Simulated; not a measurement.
# What HF and r²SCAN cost for CH9FSeSi3

CH9FSeSi3 (SMILES F[SiH2][SiH2][Se]C[SiH3]) has 15 atoms, and is taken here as neutral and with spin multiplicity 1. A run at the r²SCAN-D4/def2-SVP level (159 basis functions) finished in 2.6 s, on 4 threads of an Arm Neoverse V2. Every run below took under ten seconds.

Neighbour distances include: Si–Se 2.28 Å, C–Se 1.97 Å, Si–Si 2.30 Å, Si–F 1.61 Å. Single points, run with an electronic-structure code. Each one ran with 4 threads of an Arm Neoverse V2.
- r²SCAN-D4 (def2-SVP, 159 functions; no search from other starts): 2.6 s; energy −3412.62305 hartree
- HF (STO-3G, 64 functions): 0.30 s; energy −3371.12212 hartree

No cost ratio is given, since the runs differ in settings.

The r²SCAN-D4/def2-SVP run was launched with `dft run input.yaml --threads 4 --pin off --max-ram 7830MiB --events-out events.jsonl --progress --plain --runs-dir runs`.

Each time is the wall time of a single run on a host shared with other jobs, which makes it rough. The program was a development build of December 2026, and later builds may differ in speed. Unless noted, its times include a search for a lower state from other starts. Results belong to these settings; their convergence is not shown here.
